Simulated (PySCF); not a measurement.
# Timings for C8H6ClF: OPBE and PBE0

C8H6ClF (SMILES FC1=CC2(Cl)C3C=CC1C32) has 16 atoms, and is taken here as neutral and with spin multiplicity 1. An NMR calculation at the PBE0/pcSseg-1 level (207 basis functions) needed 33 s in PySCF, on 1 thread of an Arm Neoverse V2. Every run below took under a minute.

Neighbour distances: C–Cl 1.76 Å, C–F 1.32 Å, C–C 1.34 to 1.57 Å, C–H 1.09 to 1.10 Å. NMR calculations, run with PySCF 2.14.0 (with in-house routines). Settings: pcSseg-1 (207 functions); density fitting; continuum solvent, dimethylsulfoxide. Each one ran with 1 thread of an Arm Neoverse V2.

| Method | Mean C shielding (ppm) | Mean H shielding (ppm) | HOMO–LUMO gap (eV) | Wall time |
| --- | --- | --- | --- | --- |
| OPBE | 90.5 | 26.71 | 4.43 | 27 s |
| PBE0 | 85.3 | 26.75 | 6.48 | 33 s |

On like hardware and at like settings, PBE0 took about 1.2 times as long as OPBE.

Times are wall-clock times, each measured once on a host shared with other jobs, which makes it rough. The results hold for the settings shown, and need not be converged.
